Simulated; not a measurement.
# The cost of calculations on InSn7O16

The system is a supercell of composition InSn7O16 with a charge of −1 per cell. A run at the HSE06 level (24 atoms, 1×1×1 shifted k mesh) took 14 s, on one NVIDIA H100 GPU and 2 threads of an AMD EPYC 7R13 (Zen 3), building on an earlier run. Every run below took under a minute.

Cell: 24 atoms, edges of 6.827, 6.827 and 6.476 Å, angles of 90°, 12.58 Å³ per atom. Single points with forces, computed with an electronic-structure code. Settings: a 1×1×1 shifted k mesh; no spin polarisation. Hardware for each run: one NVIDIA H100 GPU and 2 threads of an AMD EPYC 7R13 (Zen 3).

| Method | Basis | Gap (eV) | Largest force (eV/Å) | Wall time | Notes |
| --- | --- | --- | --- | --- | --- |
| LDA | PAW (an earlier set), 420 eV | 2.85 | 0.153 | 3.7 s |  |
| PBE | PAW (an earlier set), 550 eV | 2.98 | 0.011 | 8.2 s |  |
| r²SCAN | PAW (an earlier set), 500 eV | 3.61 | 0.178 | 4.2 s |  |
| HSE06 | PAW (an earlier set), 420 eV | 4.77 | 0.306 | 14 s | started from an earlier run; also populations and analysis of states |

No ratio to PBE is drawn for r²SCAN or HSE06, since the runs differ in settings. From LDA to HSE06 the gap goes from 2.85 to 4.77 eV.

Each time is the wall time of a single run on a host shared with other jobs, which makes it rough. Other jobs may have used the GPU too. The times of the program are those of a development build of December 2026. Gaps lie between the cell's highest filled and lowest empty level on the k mesh. The 1×1×1 mesh is coarse, and a denser one would cost more. Results belong to these settings; their convergence is not shown here.
